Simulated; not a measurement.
# How long does CCSD(T) take for C3H11HfNO3?

C3H11HfNO3 has 19 atoms, and is taken here as neutral and with spin multiplicity 1. A run at the CCSD(T)/def2-TZVPP level (427 basis functions) took 38 s, on one NVIDIA H100 GPU and 4 threads of an AMD EPYC 7R13 (Zen 3). Every run below took under a minute.

Neighbour distances include: Hf–O 1.94 to 1.95 Å, Hf–N 2.04 Å, Hf–C 3.02 to 3.12 Å, C–N 1.44 to 1.45 Å. Single points, run with an electronic-structure code. Settings: core potential. Each one ran with one NVIDIA H100 GPU and 4 threads of an AMD EPYC 7R13 (Zen 3).

| Method | Basis | Energy (hartree) | Correlation energy (hartree) | HOMO–LUMO gap (eV) | Dipole (D) | Wall time | Notes |
| --- | --- | --- | --- | --- | --- | --- | --- |
| LDA | def2-TZVPP (427 functions) | −446.48901 | – | 4.12 | – | 2.7 s |  |
| BLYP-D4 | def2-TZVPP (427 functions) | −449.68246 | – | 4.03 | – | 2.8 s |  |
| B97M-V | def2-TZVPP (427 functions) | −449.72648 | – | 4.53 | – | 4.5 s |  |
| r²SCAN-D4 | def2-TZVPP (427 functions) | −449.60933 | – | 4.91 | 0.60 | 3.9 s | also forces |
| HSE06-D4 | def2-TZVPP (427 functions) | −449.31756 | – | 5.38 | – | 4.5 s |  |
| PBE0-D4 | def2-TZVPP (427 functions) | −449.34023 | – | 6.12 | – | 3.4 s |  |
| r²SCANh-D4 | def2-TZVPP (427 functions) | −449.56909 | – | 5.60 | – | 3.7 s |  |
| PBE-QIDH | def2-TZVPP (427 functions) | −449.20021 | – | – | – | 3.3 s | 7 frozen orbitals |
| MP2 | def2-QZVPP (810 functions) | −448.90797 | −1.95268 | – | – | 4.8 s | 7 frozen orbitals |
| RPA@PBE | def2-TZVPP (427 functions) | −449.62873 | −2.79977 | – | – | 5.5 s | 7 frozen orbitals |
| CCSD(T) | def2-TZVPP (427 functions) | −448.83828 | −1.90278 | – | – | 38 s | 7 frozen orbitals |

No ratio to LDA/def2-TZVPP is drawn for the higher levels, because of different settings or a GPU on a shared host.

The CCSD(T)/def2-TZVPP run was launched with `dft run in.yaml --threads 4 --pin off --events-out ev --progress --plain --max-ram 41984MiB --backend cuda --devices 0, --max-vram 37GiB`.

Each time is the wall time of a single run on a shared host, where other jobs can slow it. Other jobs may have used the GPU too. The times of the program are those of a development build of December 2026. Unless noted, its times include a search for a lower state from other starts. The results hold for the settings shown, and need not be converged.
